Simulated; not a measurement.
# Timings for B12P13: r²SCAN and HSE06

The system is a supercell of composition B12P13 with a charge of −1 per cell. A run at the HSE06 level (25 atoms, 1×1×1 shifted k mesh) needed 4.1 s, on one NVIDIA H100 GPU and 4 threads of an AMD EPYC 7R13 (Zen 3). Every run below took under ten seconds.

Cell: 25 atoms, edges of 6.393, 6.393 and 9.589 Å, angles of 60°, 11.08 Å³ per atom. Single points with forces, populations and analysis of states, run with an electronic-structure code. Settings: a 1×1×1 shifted k mesh; no spin polarisation; symmetry off.

| Method | Basis | Gap (eV) | Largest force (eV/Å) | Wall time | Hardware |
| --- | --- | --- | --- | --- | --- |
| r²SCAN | PAW, 500 eV | 1.72 | 0.384 | 5.7 s | 4 threads, AMD EPYC 7R13 (Zen 3) |
| HSE06 | PAW, 420 eV | – | 0.400 | 4.1 s | 1 × NVIDIA H100 + 4 threads, AMD EPYC 7R13 (Zen 3) |

No cost ratio is given, since the runs differ in hardware and settings. At one k point in this cell, the results of HSE06 may be off.

The HSE06 run was launched with `dft run in.yaml --threads 4 --pin off --max-ram 42750MiB --runs-dir r --events-out ev --progress --plain --backend cuda --devices 0, --max-vram 37GiB`.

Times are wall-clock times, each measured once on a shared host, where other jobs can slow it. Other jobs may have used the GPU too. The times of the program are those of a development build of December 2026. Gaps lie between the cell's highest filled and lowest empty level on the k mesh. The 1×1×1 mesh is coarse, and a denser one would cost more. Results belong to these settings; their convergence is not shown here.
